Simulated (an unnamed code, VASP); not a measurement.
The cost of calculations on RuAl2

The system is a crystal of composition RuAl2. A relaxation of cell and atoms at the r²SCAN level (3 atoms, 6×6×6 k mesh) finished in 17 min in VASP, with 1 MPI rank on an Intel Xeon Platinum 8259CL (Cascade Lake).

Starting cell: 3 atoms, space group P6/mmm, edges of 3.528, 3.528 and 3.746 Å, angles of 90°, 90° and 120°, 13.46 Å³ per atom. Relaxation of cell and atoms, run with VASP 6.6.1. Settings: plane waves to 600 eV with PAW (Al, Ru_pv); a 6×6×6 k mesh; no spin polarisation. r²SCAN took 17 min with 1 MPI rank on an Intel Xeon Platinum 8259CL (Cascade Lake). Result: relaxed volume 13.99 Å³/atom, no gap.

The time of r²SCAN includes a first step with PBE, which took 21 s.

Starting cell: 3 atoms, space group P6/mmm, edges of 4.213, 4.213 and 2.798 Å, angles of 90°, 90° and 120°, 14.34 Å³ per atom. Relaxation of cell and atoms, run with the unnamed code. Settings: plane waves to 420 eV with PAW; a 6×6×6 k mesh; no spin polarisation; PBE. Result: relaxed volume 14.33 Å³/atom, no gap.

Each step of the r²SCAN run was launched with:
    mpirun -np 1 vasp_std > vasp.out

Each time is the wall time of a single run on a host shared with other jobs, which makes it rough. The unnamed code was a development build of December 2026. The results hold for the settings shown, and need not be converged.
